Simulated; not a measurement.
# CH5AlO at 2 levels of theory: results, times and hardware

CH5AlO (SMILES [CH3][AlH][OH]) has 8 atoms, and is taken here as neutral and with spin multiplicity 3, which need not be its ground state. A run at the B2PLYP/def2-QZVP level (334 basis functions) finished in 49 s, on 2 threads of an Arm Neoverse V2.

Neighbour distances include: Al–O 1.72 Å, Al–C 1.94 Å, Al–H 1.59 Å, O–H 0.96 Å. Single point, computed with an electronic-structure code. Settings: def2-TZVPD (165 functions); unrestricted. PBE0 took 33 s on 1 thread of an Intel Xeon at 2.5 GHz (Skylake/Cascade Lake). Result: energy −358.42910 hartree.

Another geometry was used too. Neighbour distances include: Al–O 1.70 Å, Al–C 1.94 Å, Al–H 1.59 Å, O–H 0.96 Å. Single point, computed with an electronic-structure code. Settings: def2-QZVP (334 functions); unrestricted. B2PLYP (7 frozen orbitals) took 49 s on 2 threads of an Arm Neoverse V2. Result: energy −358.48972 hartree.

The B2PLYP/def2-QZVP run was launched with `dft run input.yaml --threads 2 --pin off --max-ram 5400MiB --backend cpu --events-out ev --progress --plain --runs-dir out`.

Each time is the wall time of a single run on a host shared with other jobs, which makes it rough. The times of the program are those of a development build of December 2026. Unless noted, its times include a search for a lower state from other starts. Results belong to these settings; their convergence is not shown here.
